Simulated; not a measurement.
# BH4O2F at 11 levels of theory: results, times and hardware

BH4O2F has 8 atoms, and is taken here as neutral and with spin multiplicity 1. A run at the CCSD(T)/def2-TZVPP level (180 basis functions) finished in 16 s, on 8 threads of an Arm Neoverse V2.

Neighbour distances: B–F 1.33 Å, B–O 1.36 Å, O–H 0.96 Å, B–H 1.20 Å. No bond of normal length joins BH2OF and H2O, which come within 2.46 Å. The geometry need not be a minimum. Single points, computed with an electronic-structure code. Each run used 8 threads of an Arm Neoverse V2.

| Method | Basis | Energy (hartree) | Correlation energy (hartree) | HOMO–LUMO gap (eV) | Wall time | Notes |
| --- | --- | --- | --- | --- | --- | --- |
| LDA | def2-TZVPP (180 functions) | −275.76556 | – | – | 0.35 s |  |
| PBE-D4 | def2-TZVPP (180 functions) | −277.48677 | – | – | 0.50 s |  |
| B97M-V | def2-TZVPP (180 functions) | −277.71137 | – | – | 1.8 s |  |
| r²SCAN-D4 | def2-TZVPP (180 functions) | −277.65311 | – | – | 1.1 s |  |
| B3LYP-D4 | def2-TZVPP (180 functions) | −277.80210 | – | – | 0.65 s |  |
| PBE0-D4 | def2-TZVPP (180 functions) | −277.49330 | – | 9.74 | 0.65 s |  |
| ωB97M-V | def2-TZVPP (180 functions) | −277.69946 | – | – | 1.6 s |  |
| PBE-QIDH | def2-TZVPP (180 functions) | −277.46017 | – | – | 1.1 s | 4 frozen orbitals |
| MP2 | def2-QZVPP (348 functions) | −277.36091 | −0.92647 | – | 4.4 s | 4 frozen orbitals |
| RPA@PBE | def2-TZVPP (180 functions) | −277.69471 | −1.31852 | – | 1.1 s | 4 frozen orbitals |
| CCSD(T) | def2-TZVPP (180 functions) | −277.31842 | −0.89704 | – | 16 s | 4 frozen orbitals |

On like hardware and at like settings, PBE-QIDH/def2-TZVPP took about 0.66 times as long as B97M-V/def2-TZVPP, RPA@PBE/def2-TZVPP about 0.66 times and CCSD(T)/def2-TZVPP about 9.1 times. A ratio under one can come from fewer iterations or a quieter host. No ratio to B97M-V/def2-TZVPP is drawn for B3LYP-D4/def2-TZVPP, PBE0-D4/def2-TZVPP or MP2/def2-QZVPP, because of different settings or a very short run.

The CCSD(T)/def2-TZVPP run was launched with `dft run in.yaml --threads 8 --pin off --events-out ev --progress --plain --max-ram 19148MiB`.

Each time is the wall time of a single run on a shared host, where other jobs can slow it. The program was a development build of December 2026, and later builds may differ in speed. Unless noted, its times include a search for a lower state from other starts. The results hold for the settings shown, and need not be converged.
